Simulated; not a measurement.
# How long does r²SCAN take for Rb2NiO2?

The system is a crystal of composition Rb2NiO2. A relaxation of cell and atoms at the r²SCAN level (5 atoms, 10×10×10 k mesh) needed 12 min, on 1 thread of an Arm Neoverse V2.

Starting cell: 5 atoms, space group I4/mmm, edges of 7.203 Å, angles of 146.4°, 146.4° and 48.3°, 22.82 Å³ per atom. Relaxations of cell and atoms, computed with an electronic-structure code. Further output: populations. Settings: spin-polarised.
- PBE (plane waves to 420 eV with PAW; 6×6×6 mesh): 1.7 min on 1 thread of an Arm Neoverse V2; relaxed volume 23.62 Å³/atom, gap 1.08 eV, net moment 2.00 μB
- PBEsol (plane waves to 420 eV with PAW; 10×10×10 mesh): 9.5 min on 1 thread of an Arm Neoverse V1; relaxed volume 22.08 Å³/atom, gap 0.91 eV, net moment 2.00 μB
- r²SCAN (plane waves to 500 eV with PAW; 10×10×10 mesh; also fields on a grid): 12 min on 1 thread of an Arm Neoverse V2; relaxed volume 22.58 Å³/atom, gap 1.80 eV, net moment 2.00 μB

No ratio to PBE is drawn for r²SCAN, since the runs differ in settings.

The r²SCAN run was launched with `dft run input.yaml --threads 1 --pin off --max-ram 2560MiB --backend cpu --events-out ev --progress --plain --runs-dir out`.

Times are wall-clock times, each measured once on a host shared with other jobs, which makes it rough. The times of the program are those of a development build of December 2026. With spin, its times can include a search for a lower state. Gaps are read on the k mesh, which can miss the band edges. Some runs may not have reached the lowest state. Results belong to these settings; their convergence is not shown here.
